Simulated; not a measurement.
# The cost of calculations on Mg15ZnO16

The system is a supercell of composition Mg15ZnO16 with a charge of +1 per cell. A run at the HSE06 level (32 atoms, 1×1×1 shifted k mesh) finished in 93 s, on one NVIDIA H100 GPU and 2 threads of an AMD EPYC 7R13 (Zen 3), building on an earlier run. Every run below took under five minutes.

Cell: 32 atoms, edges of 7.369 Å, angles of 109.5°, 9.63 Å³ per atom. Single points with forces, run with an electronic-structure code. Settings: spin-polarised; total moment held. Each run used one NVIDIA H100 GPU and 2 threads of an AMD EPYC 7R13 (Zen 3).

| Method | Basis | k mesh | Gap (eV) | Largest force (eV/Å) | Net moment (μB) | Wall time | Notes |
| --- | --- | --- | --- | --- | --- | --- | --- |
| PBE | PAW (an earlier set), 420 eV | 1×1×1 | none | 0.093 | 1.00 | 9.1 s | started from an earlier run |
| r²SCAN | PAW (an earlier set), 500 eV | 1×1×1 shifted | none | 0.122 | 1.00 | 10 s |  |
| HSE06 | PAW (an earlier set), 420 eV | 1×1×1 shifted | 0.56 | 0.184 | 1.00 | 93 s | started from an earlier run; also populations, field gradients and analysis of states |

No ratio to PBE is drawn for r²SCAN or HSE06, since the runs differ in settings. At one k point in this cell, the results of HSE06 may be off.

Each time is the wall time of a single run on a shared host, where other jobs can slow it. Other jobs may have used the GPU too. The times of the program are those of a development build of December 2026. With spin, its times can include a search for a lower state. Gaps lie between the cell's highest filled and lowest empty level on the k mesh. The 1×1×1 mesh is coarse, and a denser one would cost more. The results hold for the settings shown, and need not be converged.
